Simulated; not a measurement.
# CH5O2Si at 2 levels of theory: results, times and hardware

CH5O2Si has 9 atoms, and is taken here with a charge of −1 and with spin multiplicity 1. A run at the r²SCAN-D4/def2-SVPD level (130 basis functions) finished in 4.5 s, on 2 threads of an AMD EPYC (Zen 3). Every run below took under ten seconds.

Neighbour distances include: Si–O 1.69 to 1.86 Å, Si–C 2.25 Å, C–O 1.35 to 1.37 Å, Si–H 1.48 to 1.54 Å. Single points, computed with an electronic-structure code. Hardware for each run: 2 threads of an AMD EPYC (Zen 3).
- r²SCAN-D4 (def2-SVPD, 130 functions; no search from other starts): 4.5 s; energy −480.75731 hartree
- HF (STO-3G, 29 functions): 0.61 s; energy −473.43904 hartree

No ratio is drawn from the two times, since the runs differ in settings.

The r²SCAN-D4/def2-SVPD run was launched with `dft run input.yaml --threads 2 --pin off --max-ram 4350MiB --events-out events.jsonl --progress --plain --runs-dir runs`.

Times are wall-clock times, each measured once on a shared host, where other jobs can slow it. The program was a development build of December 2026, and later builds may differ in speed. Unless noted, its times include a search for a lower state from other starts. The results hold for the settings shown, and need not be converged.
